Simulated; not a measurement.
# What HF and r²SCAN cost for C3H5LiO

C3H5LiO has 10 atoms, and is taken here as neutral and with spin multiplicity 1. A run at the r²SCAN-D4/def2-SVP level (90 basis functions) finished in 3.3 s, on 1 thread of an Arm Neoverse V2. Every run below took under ten seconds.

Neighbour distances include: C–O 1.16 Å, C–C 1.29 to 1.51 Å, Li–C 2.17 to 2.41 Å, C–H 1.07 to 1.09 Å. Single points, computed with an electronic-structure code. Each one ran with 1 thread of an Arm Neoverse V2.

| Method | Basis | Energy (hartree) | Wall time | Notes |
| --- | --- | --- | --- | --- |
| r²SCAN-D4 | def2-SVP (90 functions) | −199.71328 | 3.3 s | no search from other starts |
| HF | STO-3G (30 functions) | −196.19353 | 0.20 s |  |

No ratio is drawn from the two times, since the runs differ in settings.

The r²SCAN-D4/def2-SVP run was launched with `dft run input.yaml --threads 1 --pin off --max-ram 2610MiB --events-out events.jsonl --progress --plain --runs-dir runs`.

Times are wall-clock times, each measured once on a shared host, where other jobs can slow it. The times of the program are those of a development build of December 2026. Unless noted, its times include a search for a lower state from other starts. Results belong to these settings; their convergence is not shown here.
